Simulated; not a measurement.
# Timings for GaNH6O2: PBE, CCSD(T) and more

GaNH6O2 has 10 atoms, and is taken here as neutral and with spin multiplicity 1. A run at the CCSD(T)/def2-TZVPP level (225 basis functions) finished in 49 s, on 4 threads of an AMD EPYC 9R45 (Zen 5). Every run below took under a minute.

Neighbour distances include: Ga–O 1.78 Å, Ga–N 1.96 Å, Ga–H 1.89 to 1.90 Å, O–H 0.96 Å. The geometry comes from a search for a transition state. Single points, run with an electronic-structure code. Hardware for each run: 4 threads of an AMD EPYC 9R45 (Zen 5).

| Method | Basis | Energy (hartree) | Correlation energy (hartree) | HOMO–LUMO gap (eV) | Wall time | Notes |
| --- | --- | --- | --- | --- | --- | --- |
| BLYP-D4 | def2-TZVPP (225 functions) | −2133.81242 | – | – | 0.85 s |  |
| PBE-D4 | def2-TZVPP (225 functions) | −2133.26356 | – | – | 0.80 s |  |
| B97M-V | def2-TZVPP (225 functions) | −2133.34890 | – | – | 2.6 s |  |
| r²SCAN-D4 | def2-TZVPP (225 functions) | −2133.66747 | – | – | 1.3 s |  |
| HF | STO-3G (39 functions) | −2105.69723 | – | – | 0.10 s |  |
| B3LYP-D4 | def2-TZVPP (225 functions) | −2133.84265 | – | – | 1.1 s |  |
| PBE0-D4 | def2-TZVPP (225 functions) | −2133.30136 | – | 7.58 | 1.2 s |  |
| ωB97M-V | def2-TZVPP (225 functions) | −2133.59288 | – | – | 2.9 s |  |
| B2PLYP | def2-TZVPP (225 functions) | −2133.27111 | – | – | 2.1 s | 12 frozen orbitals |
| MP2 | def2-QZVPP (440 functions) | −2132.34294 | −1.28031 | – | 8.5 s | 12 frozen orbitals |
| RPA@PBE | def2-TZVPP (225 functions) | −2132.44471 | −1.50439 | – | 2.0 s | 12 frozen orbitals |
| CCSD(T) | def2-TZVPP (225 functions) | −2132.03341 | −1.02192 | – | 49 s | 12 frozen orbitals |

At the same numerical settings on the same kind of machine, B2PLYP/def2-TZVPP took about 0.79 times as long as B97M-V/def2-TZVPP, RPA@PBE/def2-TZVPP about 0.77 times and CCSD(T)/def2-TZVPP about 18 times. A ratio under one can come from fewer iterations or a quieter host. No ratio to B97M-V/def2-TZVPP is drawn for MP2/def2-QZVPP, since the runs differ in settings.

The CCSD(T)/def2-TZVPP run was launched with `dft run in.yaml --threads 4 --pin off --events-out ev --progress --plain --max-ram 9574MiB`.

Each time is the wall time of a single run on a shared host, where other jobs can slow it. The program was a development build of December 2026, and later builds may differ in speed. Unless noted, its times include a search for a lower state from other starts. Results belong to these settings; their convergence is not shown here.
